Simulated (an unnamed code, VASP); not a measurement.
# LiH: results and run times by method

The system is a crystal of composition LiH. A run at the G₀W₀@PBE level (4 atoms, 6×6×4 k mesh) needed 55 s in the unnamed code, on 2 threads of an Intel Xeon Platinum 8259CL (Cascade Lake).

Cell: 4 atoms, space group P6_3/mmc, edges of 2.782, 2.782 and 4.873 Å, angles of 90°, 90° and 120°, 8.16 Å³ per atom. Single points, computed with the unnamed code. Settings: no spin polarisation.

| Method | Basis | k mesh | Gap (eV) | Pressure (GPa) | Correlation energy (eV/atom) | Wall time | Hardware | Notes |
| --- | --- | --- | --- | --- | --- | --- | --- | --- |
| PBE | PAW, 420 eV | 12×12×6 | 4.36 | 0.1 | – | 1.0 s | 2 threads, Arm Neoverse V1 | also forces, stress and bands on a path |
| r²SCAN | PAW, 500 eV | 9×9×4 | 5.11 | 0.0 | – | 1.1 s | 2 threads, Arm Neoverse V1 | also forces and stress |
| HSE06 | PAW, 420 eV | 6×6×4 | 5.39 | −0.5 | – | 7.6 s | 4 threads, Arm Neoverse V2 | also forces, stress, bands on a path and fields on a grid |
| HSE06 | PAW, 420 eV | 9×9×4 | 5.52 | −0.5 | – | 3.9 min | 2 threads, Intel Xeon at 2.5 GHz (Skylake/Cascade Lake) | also forces, stress and bands on a path |
| PBE0 | PAW, 420 eV | 9×9×4 | 6.24 | −0.4 | – | 3.1 min | 2 threads, Intel Xeon at 2.5 GHz (Skylake/Cascade Lake) | also forces, stress, bands on a path and fields on a grid |
| RPA@PBE | norm-conserving potentials, 1034 eV | 6×6×2 | – | – | −2.190 | 2.9 min | 1 × NVIDIA H100 + 2 threads, AMD EPYC 7R13 (Zen 3) | response to 412 eV, extrapolated |
| G₀W₀@HSE06 | PAW, 420 eV | 6×6×4 | 6.91 | – | – | 45 s | 2 threads, Intel Xeon Platinum 8259CL (Cascade Lake) | 122 empty bands; screening to 140 eV; contour deformation |
| G₀W₀@LDA | PAW, 420 eV | 6×6×4 | 6.15 | – | – | 18 s | 2 threads, Intel Xeon Platinum 8259CL (Cascade Lake) | 122 empty bands; screening to 140 eV; contour deformation |
| G₀W₀@PBE | PAW, 420 eV | 6×6×4 | 6.38 | – | – | 55 s | 2 threads, Intel Xeon Platinum 8259CL (Cascade Lake) | 225 empty bands; screening to 210 eV; contour deformation |

No ratio to PBE is drawn for the higher levels, since the runs differ in hardware or settings. The 6.91 eV of G₀W₀@HSE06 is a quasiparticle gap; its starting point has 5.39 eV.

Starting cell: 4 atoms, space group P6_3/mmc, edges of 3.256, 3.256 and 4.072 Å, angles of 90°, 90° and 120°, 9.35 Å³ per atom. Relaxations of cell and atoms, computed with VASP 6.6.1. Settings: plane waves to 600 eV with PAW (H, Li_sv); a 12×12×6 k mesh; no spin polarisation.

| Method | Relaxed volume (Å³/atom) | Gap (eV) |
| --- | --- | --- |
| PBEsol | 9.12 | 1.51 |
| r²SCAN | 9.26 | 2.26 |

The cell relaxes to 9.26 Å³ per atom with r²SCAN, against 9.12 with PBEsol.

Starting cell: 4 atoms, space group P6_3/mmc, edges of 2.782, 2.782 and 4.873 Å, angles of 90°, 90° and 120°, 8.16 Å³ per atom. Relaxation of cell and atoms, run with VASP 6.6.1. Settings: plane waves to 600 eV with PAW (H, Li_sv); a 6×6×4 k mesh; no spin polarisation. HSE06 result: relaxed volume 8.00 Å³/atom, gap 5.42 eV.

The G₀W₀@PBE run was launched with `dft run input.yaml --threads 2 --pin off --max-ram 3686MiB --backend cpu --events-out ev --progress --plain --runs-dir out`.

Times are wall-clock times, each measured once on a host shared with other jobs, which makes it rough. Other jobs may have used the GPU too. The unnamed code was a development build of December 2026, and later builds may differ in speed. Gaps are read on the k mesh, which can miss the band edges. The results hold for the settings shown, and need not be converged.
